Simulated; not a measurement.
# Timings for C5H6F2OS: HF and r²SCAN

C5H6F2OS (SMILES O=S1C=CCC(F)(F)C1) has 15 atoms, and is taken here as neutral and with spin multiplicity 1. A run at the r²SCAN-D4/def2-SVP level (160 basis functions) finished in 2.8 s, on 4 threads of an Arm Neoverse V1. Every run below took under ten seconds.

Neighbour distances include: S–O 1.46 Å, C–S 1.82 to 1.87 Å, C–F 1.37 Å, C–C 1.32 to 1.52 Å. Single points, computed with an electronic-structure code. Each one ran with 4 threads of an Arm Neoverse V1.
- r²SCAN-D4 (def2-SVP, 160 functions; no search from other starts): 2.8 s; energy −866.43594 hartree
- HF (STO-3G, 55 functions): 0.32 s; energy −853.42324 hartree

No cost ratio is given, since the runs differ in settings.

The r²SCAN-D4/def2-SVP run was launched with `dft run input.yaml --threads 4 --pin off --max-ram 7830MiB --events-out events.jsonl --progress --plain --runs-dir runs`.

Times are wall-clock times, each measured once on a shared host, where other jobs can slow it. The program was a development build of December 2026, and later builds may differ in speed. Unless noted, its times include a search for a lower state from other starts. The results hold for the settings shown, and need not be converged.
